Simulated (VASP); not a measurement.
How long does HSE06 take for PaHg?

The system is a crystal of composition PaHg. A run at the HSE06 level (2 atoms, 6×6×6 k mesh) needed 80 min in VASP, with 4 MPI ranks on an AMD EPYC 9R45 (Zen 5).

Cell: 2 atoms, space group Pm-3m, edges of 3.795 Å, angles of 90°, 27.32 Å³ per atom. Single points with populations, run with VASP 6.6.1. Settings: spin-polarised.

Method  Basis                 k mesh  Gap (eV)  Pressure (GPa)  Net moment (μB)  Wall time  Hardware                            Notes
PBE+U   PAW (Hg, Pa), 500 eV  8×8×8   none      −4.5            1.29             3.3 min    1 MPI rank, AMD EPYC (Zen 5)        U = 2 eV on Pa; also fields on a grid
HSE06   PAW (Hg, Pa), 400 eV  6×6×6   none      −3.3            2.33             80 min     4 MPI ranks, AMD EPYC 9R45 (Zen 5)

No cost ratio is given, since the runs differ in hardware and settings. The time of HSE06 includes a first step with PBE, which took 7.8 s.

Each step of the HSE06 run was launched with:
    mpirun -np 4 vasp_std > vasp.out

Times are wall-clock times, each measured once on a host shared with other jobs, which makes it rough. The results hold for the settings shown, and need not be converged.
